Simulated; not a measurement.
# What LDA and CCSD(T) cost for CH6AlNS

CH6AlNS (SMILES C[NH][AlH][SH]) has 10 atoms, and is taken here as neutral and with spin multiplicity 1. A run at the CCSD(T)/def2-TZVPP level (230 basis functions) needed 3.2 min, on 2 threads of an Arm Neoverse N1. Every run below took under five minutes.

Neighbour distances include: Al–S 2.19 Å, Al–N 1.77 Å, C–N 1.45 Å, S–H 1.34 Å. Single points, computed with an electronic-structure code. Hardware for each run: 2 threads of an Arm Neoverse N1.

| Method | Basis | Energy (hartree) | Correlation energy (hartree) | HOMO–LUMO gap (eV) | Dipole (D) | Wall time | Notes |
| --- | --- | --- | --- | --- | --- | --- | --- |
| LDA | def2-TZVPP (230 functions) | −733.94208 | – | 4.50 | – | 3.0 s |  |
| BLYP-D4 | def2-TZVPP (230 functions) | −737.18789 | – | 4.57 | – | 5.5 s |  |
| B97M-V | def2-TZVPP (230 functions) | −737.05281 | – | 5.08 | – | 25 s |  |
| r²SCAN-D4 | def2-TZVPP (230 functions) | −737.10792 | – | 5.15 | 2.37 | 13 s | also forces |
| HSE06-D4 | def2-TZVPP (230 functions) | −736.83427 | – | 5.83 | – | 8.5 s |  |
| PBE0-D4 | def2-TZVPP (230 functions) | −736.85373 | – | 6.60 | – | 7.5 s |  |
| ωB97X-V | def2-TZVPP (230 functions) | −737.08814 | – | 10.88 | – | 20 s |  |
| PBE-QIDH | def2-TZVPP (230 functions) | −736.66290 | – | – | – | 14 s | 12 frozen orbitals |
| MP2 | def2-QZVPP (434 functions) | −736.11016 | −0.69511 | – | – | 47 s | 12 frozen orbitals |
| RPA@PBE | def2-TZVPP (230 functions) | −736.44819 | −1.10376 | – | – | 13 s | 12 frozen orbitals |
| CCSD(T) | def2-TZVPP (230 functions) | −736.11338 | −0.72158 | – | – | 3.2 min | 12 frozen orbitals |

At the same numerical settings on the same kind of machine, PBE-QIDH/def2-TZVPP took about 4.5 times as long as LDA/def2-TZVPP, RPA@PBE/def2-TZVPP about 4.2 times and CCSD(T)/def2-TZVPP about 63 times. No ratio to LDA/def2-TZVPP is drawn for r²SCAN-D4/def2-TZVPP or MP2/def2-QZVPP, since the runs differ in settings.

The CCSD(T)/def2-TZVPP run was launched with `dft run in.yaml --threads 2 --pin off --events-out ev --progress --plain --max-ram 4352MiB`.

Times are wall-clock times, each measured once on a host shared with other jobs, which makes it rough. The times of the program are those of a development build of December 2026. Unless noted, its times include a search for a lower state from other starts. The results hold for the settings shown, and need not be converged.
